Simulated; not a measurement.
How long does r²SCAN take for Ti3Ni?

The system is a crystal of composition Ti3Ni. A relaxation of cell and atoms at the r²SCAN level (4 atoms, 12×12×12 k mesh) took 6.2 min, on 1 thread of an Arm Neoverse V1. Every run below took under ten minutes.

Starting cell: 4 atoms, space group Pm-3m, edges of 3.935 Å, angles of 90°, 15.23 Å³ per atom. Relaxations of cell and atoms, run with an electronic-structure code. Settings: spin-polarised.

Method  Basis        k mesh    Relaxed volume (Å³/atom)  Gap (eV)  Net moment (μB)  Wall time  Hardware                                         Notes
PBE     PAW, 420 eV  12×12×12  15.29                     none      0.00             1.8 min    1 thread, Arm Neoverse V2                        also populations and fields on a grid
PBEsol  PAW, 420 eV  7×7×7     14.64                     none      0.00             19 s       2 threads, Intel Xeon Platinum 8375C (Ice Lake)
r²SCAN  PAW, 500 eV  12×12×12  15.08                     none      0.42             6.2 min    1 thread, Arm Neoverse V1                        also populations

No ratio to PBE is drawn for r²SCAN, since the runs differ in hardware and settings.

The r²SCAN run was launched with:
    dft run input.yaml --threads 1 --pin off --max-ram 3072MiB --backend cpu --events-out ev --progress --plain --runs-dir out

Times are wall-clock times, each measured once on a shared host, where other jobs can slow it. The times of the program are those of a development build of December 2026. With spin, its times can include a search for a lower state. Some runs may not have reached the lowest state. The results hold for the settings shown, and need not be converged.
